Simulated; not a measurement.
# How long does CCSD(T) take for C2H9AlOS?

C2H9AlOS has 14 atoms, and is taken here as neutral and with spin multiplicity 1. A run at the CCSD(T)/def2-TZVPP level (303 basis functions) finished in 2.6 min, on 8 threads of an Arm Neoverse V2.

Neighbour distances include: Al–S 2.43 Å, Al–O 1.71 Å, Al–C 1.95 to 2.07 Å, S–H 1.34 to 1.58 Å. The geometry comes from a search for a transition state. Single points, computed with an electronic-structure code. Each run used 8 threads of an Arm Neoverse V2.

| Method | Basis | Energy (hartree) | Correlation energy (hartree) | HOMO–LUMO gap (eV) | Wall time | Notes |
| --- | --- | --- | --- | --- | --- | --- |
| BLYP-D4 | def2-TZVPP (303 functions) | −797.57324 | – | – | 1.5 s |  |
| PBE-D4 | def2-TZVPP (303 functions) | −797.12316 | – | – | 1.5 s |  |
| B97M-V | def2-TZVPP (303 functions) | −797.43987 | – | – | 6.0 s |  |
| r²SCAN-D4 | def2-TZVPP (303 functions) | −797.48622 | – | – | 3.1 s |  |
| HF | STO-3G (42 functions) | −786.06056 | – | – | 0.10 s |  |
| B3LYP-D4 | def2-TZVPP (303 functions) | −797.68663 | – | – | 1.9 s |  |
| PBE0-D4 | def2-TZVPP (303 functions) | −797.19226 | – | 7.56 | 2.2 s |  |
| ωB97M-V | def2-TZVPP (303 functions) | −797.49555 | – | – | 6.0 s |  |
| PBE-QIDH | def2-TZVPP (303 functions) | −796.98985 | – | – | 4.1 s | 13 frozen orbitals |
| MP2 | def2-QZVPP (581 functions) | −796.40373 | −0.97114 | – | 18 s | 13 frozen orbitals |
| RPA@PBE | def2-TZVPP (303 functions) | −796.85530 | −1.50701 | – | 6.5 s | 13 frozen orbitals |
| CCSD(T) | def2-TZVPP (303 functions) | −796.40185 | −0.99557 | – | 2.6 min | 13 frozen orbitals |

On like hardware and at like settings, PBE-QIDH/def2-TZVPP took about 2.7 times as long as PBE-D4/def2-TZVPP, RPA@PBE/def2-TZVPP about 4.3 times and CCSD(T)/def2-TZVPP about 100 times. No ratio to PBE-D4/def2-TZVPP is drawn for MP2/def2-QZVPP, since the runs differ in settings.

The CCSD(T)/def2-TZVPP run was launched with `dft run in.yaml --threads 8 --pin off --events-out ev --progress --plain --max-ram 19148MiB`.

Times are wall-clock times, each measured once on a shared host, where other jobs can slow it. The program was a development build of December 2026, and later builds may differ in speed. Unless noted, its times include a search for a lower state from other starts. Results belong to these settings; their convergence is not shown here.
